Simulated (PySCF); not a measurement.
# Timings for C5H19FO5Si5: ωB97X-D and B3LYP

C5H19FO5Si5 (SMILES C=C[SiH2]O[SiH](C)O[SiH](OC)O[SiH](F)O[SiH2]C) has 35 atoms, and is taken here as neutral and with spin multiplicity 1. A run at the B3LYP/6-31G* level (282 basis functions) took 53 s in PySCF, on 1 thread of an Intel Xeon 6975P-C (Granite Rapids). Every run below took under five minutes.

Neighbour distances include: Si–F 1.60 Å, Si–O 1.59 to 1.64 Å, Si–C 1.88 to 1.89 Å, C–O 1.40 Å. NMR calculation, run with PySCF 2.14.0 (with in-house routines). Settings: 6-31G* (282 functions); density fitting. ωB97X-D took 2.5 min on 1 thread of an Intel Xeon 6975P-C (Granite Rapids). Result: mean C shielding 134.1 ppm, mean H shielding 28.81 ppm, HOMO–LUMO gap 11.48 eV.

The geometry is the same as above. Single point, computed with PySCF 2.14.0 (with in-house routines). Settings: 6-31G* (282 functions); density fitting. B3LYP took 53 s on 1 thread of an Intel Xeon 6975P-C (Granite Rapids). Result: energy −2125.83909 hartree, HOMO–LUMO gap 7.32 eV, dipole 2.49 D.

Times are wall-clock times, each measured once on a shared host, where other jobs can slow it. Results belong to these settings; their convergence is not shown here.
